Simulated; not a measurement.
# How long does r²SCAN take for CHBrFSi?

CHBrFSi (SMILES FC=[Si]Br) has 5 atoms, and is taken here as neutral and with spin multiplicity 2. A run at the r²SCAN-D4/def2-SVP level (83 basis functions) took 1.6 s, on 1 thread of an AMD EPYC 9R45 (Zen 5).

Neighbour distances: Si–Br 2.27 Å, Si–C 1.83 Å, C–F 1.35 Å, C–H 1.09 Å. Single points, computed with an electronic-structure code. Settings: unrestricted. Each one ran with 1 thread of an AMD EPYC 9R45 (Zen 5).
- r²SCAN-D4 (def2-SVP, 83 functions; no search from other starts): 1.6 s; energy −3001.52993 hartree
- HF (STO-3G, 38 functions): 0.16 s; energy −2966.25393 hartree

No ratio is drawn from the two times, since the runs differ in settings. ⟨S²⟩ of the unrestricted determinant reaches 0.96, against 0.75 for a pure spin state.

The r²SCAN-D4/def2-SVP run was launched with `dft run input.yaml --threads 1 --pin off --max-ram 2610MiB --events-out events.jsonl --progress --plain --runs-dir runs`.

Times are wall-clock times, each measured once on a host shared with other jobs, which makes it rough. The times of the program are those of a development build of December 2026. Unless noted, its times include a search for a lower state from other starts. The results hold for the settings shown, and need not be converged.
